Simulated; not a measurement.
# Timings for BiSb: PBE and r²SCAN

The system is a crystal of composition BiSb. A relaxation of cell and atoms at the r²SCAN level (4 atoms, 4×4×4 k mesh) took 22 s, on 1 thread of a virtual AMD Turin (Zen 5). Every run below took under a minute.

Starting cell: 4 atoms, space group Fd-3m, edges of 5.851 Å, angles of 60°, 35.42 Å³ per atom. Relaxations of cell and atoms, computed with an electronic-structure code. Settings: a 4×4×4 k mesh; no spin polarisation.

| Method | Basis | Relaxed volume (Å³/atom) | Gap (eV) | Wall time | Hardware |
| --- | --- | --- | --- | --- | --- |
| PBE | PAW, 420 eV | 29.53 | none | 10 s | 1 thread, Arm Neoverse V2 |
| r²SCAN | PAW, 500 eV | 28.94 | none | 22 s | 1 thread, virtual AMD Turin (Zen 5) |

No ratio is drawn from the two times, since the runs differ in hardware and settings.

The r²SCAN run was launched with `dft run input.yaml --threads 1 --pin off --max-ram 3072MiB --backend cpu --events-out ev --progress --plain --runs-dir out`.

Times are wall-clock times, each measured once on a shared host, where other jobs can slow it. The program was a development build of December 2026, and later builds may differ in speed. The results hold for the settings shown, and need not be converged.
